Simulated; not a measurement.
# C6H6O: results and run times by method

C6H6O has 13 atoms, and is taken here with a charge of −1 and with spin multiplicity 2. A run at the PBE0/def2-SVPD level (191 basis functions) finished in 71 s, on 2 threads of an Intel Xeon at 2.5 GHz (Skylake/Cascade Lake). Every run below took under five minutes.

Neighbour distances: C–O 1.36 Å, C–C 1.38 to 1.39 Å, O–H 0.96 Å, C–H 1.08 to 1.09 Å. Single point with forces, computed with an electronic-structure code. Settings: pcseg-2 (294 functions); unrestricted. revPBE0-D3(BJ)-ATM took 13 s on one NVIDIA H100 GPU and 2 threads of an AMD EPYC 7R13 (Zen 3). Result: energy −307.41769 hartree.

Another geometry was used too. Neighbour distances: C–O 1.36 Å, C–C 1.39 to 1.40 Å, O–H 0.97 Å, C–H 1.09 Å. Single point, run with an electronic-structure code. Settings: def2-SVPD (191 functions); unrestricted; no search from other starts. PBE0 took 71 s on 2 threads of an Intel Xeon at 2.5 GHz (Skylake/Cascade Lake). Result: energy −306.85790 hartree.

The PBE0/def2-SVPD run was launched with `dft run input.yaml --threads 2 --pin off --max-ram 4350MiB --events-out events.jsonl --progress --plain --runs-dir runs`.

Times are wall-clock times, each measured once on a host shared with other jobs, which makes it rough. Other jobs may have used the GPU too. The program was a development build of December 2026, and later builds may differ in speed. Unless noted, its times include a search for a lower state from other starts. The results hold for the settings shown, and need not be converged.
